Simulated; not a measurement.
# The cost of calculations on C6H10FN

C6H10FN (SMILES CN=C1CCCC1F) has 18 atoms, and is taken here as neutral and with spin multiplicity 1. A run at the CCSD(T)/def2-SVP level (162 basis functions) needed 70 s, on 4 threads of an Arm Neoverse V1.

Neighbour distances: C–F 1.40 Å, C–N 1.27 to 1.44 Å, C–C 1.52 to 1.54 Å, C–H 1.10 to 1.11 Å. Single points, computed with an electronic-structure code. Each run used 4 threads of an Arm Neoverse V1.

| Method | Basis | Energy (hartree) | Correlation energy (hartree) | Wall time | Notes |
| --- | --- | --- | --- | --- | --- |
| MP2 | def2-TZVPP (388 functions) | −388.49766 | −1.45280 | 15 s | 8 frozen orbitals |
| CCSD(T) | def2-SVP (162 functions) | −387.88607 | −1.28319 | 70 s | 8 frozen orbitals |

No cost ratio is given, since the runs differ in settings.

Another geometry was used too. Neighbour distances: C–F 1.39 Å, C–N 1.25 to 1.44 Å, C–C 1.51 to 1.53 Å, C–H 1.09 Å. Single point, computed with an electronic-structure code. Settings: def2-SVP (162 functions); no search from other starts. r²SCAN-D4 took 2.6 s on 4 threads of an Arm Neoverse V1. Result: energy −388.72331 hartree.

The CCSD(T)/def2-SVP run was launched with `dft run input.yaml --threads 4 --pin off --max-ram 7830MiB --events-out events.jsonl --progress --plain --runs-dir runs`.

Times are wall-clock times, each measured once on a shared host, where other jobs can slow it. The program was a development build of December 2026, and later builds may differ in speed. Unless noted, its times include a search for a lower state from other starts. Results belong to these settings; their convergence is not shown here.
